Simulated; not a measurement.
# Pb2F5 at 8 levels of theory: results, times and hardware

Pb2F5 has 7 atoms, and is taken here with a charge of −1 and with spin multiplicity 1. A run at the CCSD(T)/def2-SVPD level (179 basis functions) finished in 2.9 min, on 4 threads of an Arm Neoverse V2, building on an earlier run. Every run below took under five minutes.

Neighbour distances: Pb–Pb 3.40 Å, Pb–F 2.18 to 2.44 Å. Single points, run with an electronic-structure code. Settings: no search from other starts; core potential; started from an earlier run. Each run used 4 threads of an Arm Neoverse V2.

| Method | Basis | Energy (hartree) | Correlation energy (hartree) | HOMO–LUMO gap (eV) | Wall time | Notes |
| --- | --- | --- | --- | --- | --- | --- |
| PBE-D4 | def2-TZVPD (312 functions) | −885.14115 | – | 3.72 | 4.9 s | also forces |
| revPBE-D4 | def2-TZVPD (312 functions) | −885.53307 | – | 3.73 | 4.4 s |  |
| r²SCAN-D4 | def2-TZVPD (312 functions) | −885.51099 | – | 4.25 | 8.5 s |  |
| HSE06-D4 | def2-TZVPD (312 functions) | −885.01953 | – | 5.00 | 8.0 s |  |
| LC-ωPBE | def2-TZVPD (312 functions) | −885.30779 | – | 9.82 | 5.5 s |  |
| PBE0-D4 | def2-TZVPD (312 functions) | −885.04235 | – | 5.74 | 8.0 s |  |
| MP2 | def2-TZVPD (312 functions) | −883.47747 | −2.13264 | – | 12 s | 13 frozen orbitals |
| CCSD(T) | def2-SVPD (179 functions) | −882.04776 | −1.29663 | – | 2.9 min | 13 frozen orbitals |

No ratio to PBE-D4/def2-TZVPD is drawn for the higher levels, since the runs differ in settings.

The CCSD(T)/def2-SVPD run was launched with `dft run in.yaml --threads 4 --pin off --events-out ev --progress --plain --max-ram 4787MiB`.

Each time is the wall time of a single run on a shared host, where other jobs can slow it. The program was a development build of December 2026, and later builds may differ in speed. Results belong to these settings; their convergence is not shown here.
